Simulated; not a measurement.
# Timings for CH3AlBrGa: r²SCAN, CCSD(T) and more

CH3AlBrGa has 7 atoms, and is taken here as neutral and with spin multiplicity 1. A run at the CCSD(T)/def2-SVP level (111 basis functions) needed 11 s, on 2 threads of an Intel Xeon at 2.7 GHz.

Neighbour distances include: Ga–Br 2.96 Å, Al–Br 2.46 Å, Ga–Al 2.73 Å, Al–C 1.98 Å. Single points, run with an electronic-structure code. Each one ran with 2 threads of an Intel Xeon at 2.7 GHz.

| Method | Basis | Energy (hartree) | Correlation energy (hartree) | HOMO–LUMO gap (eV) | Dipole (D) | Wall time | Notes |
| --- | --- | --- | --- | --- | --- | --- | --- |
| PBE0 | def2-TZVPD (218 functions) | −4780.71906 | – | 3.00 | 2.15 | 14 s | also forces |
| MP2 | def2-TZVPP (211 functions) | −4778.00372 | −0.72473 | – | – | 7.5 s | 24 frozen orbitals |
| CCSD(T) | def2-SVP (111 functions) | −4777.25379 | −0.66745 | – | – | 11 s | 24 frozen orbitals |

No ratio to PBE0/def2-TZVPD is drawn for MP2/def2-TZVPP or CCSD(T)/def2-SVP, since the runs differ in settings.

Another geometry was used too. Neighbour distances include: Ga–Br 2.62 Å, Al–Br 2.72 Å, Ga–Al 2.77 Å, Al–C 2.00 Å. Single point, computed with an electronic-structure code. Settings: def2-SVP (111 functions); no search from other starts. r²SCAN-D4 took 2.2 s on 2 threads of an Intel Xeon at 2.7 GHz. Result: energy −4780.67171 hartree.

The CCSD(T)/def2-SVP run was launched with `dft run input.yaml --threads 2 --pin off --max-ram 4350MiB --events-out events.jsonl --progress --plain --runs-dir runs`.

Times are wall-clock times, each measured once on a shared host, where other jobs can slow it. The times of the program are those of a development build of December 2026. Unless noted, its times include a search for a lower state from other starts. The results hold for the settings shown, and need not be converged.
